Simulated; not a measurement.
# CHFSi2 at 2 levels of theory: results, times and hardware

CHFSi2 (SMILES F[CH][Si]#[Si-]) has 5 atoms, and is taken here with a charge of −1 and with spin multiplicity 2. A run at the r²SCAN-D4/def2-SVPD level (99 basis functions) needed 1.7 s, on 2 threads of an Intel Xeon 6975P-C (Granite Rapids). Every run below took under ten seconds.

Neighbour distances: Si–Si 2.11 Å, Si–C 1.80 Å, C–F 1.47 Å, C–H 1.10 Å. Single points, computed with an electronic-structure code. Settings: unrestricted. Each run used 2 threads of an Intel Xeon 6975P-C (Granite Rapids).

| Method | Basis | Energy (hartree) | Wall time | Notes |
| --- | --- | --- | --- | --- |
| r²SCAN-D4 | def2-SVPD (99 functions) | −717.05379 | 1.7 s | no search from other starts |
| HF | STO-3G (29 functions) | −706.86167 | 0.38 s |  |

No cost ratio is given, since the runs differ in settings. ⟨S²⟩ of the unrestricted determinant reaches 1.97, against 0.75 for a pure spin state.

The r²SCAN-D4/def2-SVPD run was launched with `dft run input.yaml --threads 2 --pin off --max-ram 4350MiB --events-out events.jsonl --progress --plain --runs-dir runs`.

Times are wall-clock times, each measured once on a host shared with other jobs, which makes it rough. The program was a development build of December 2026, and later builds may differ in speed. Unless noted, its times include a search for a lower state from other starts. The results hold for the settings shown, and need not be converged.
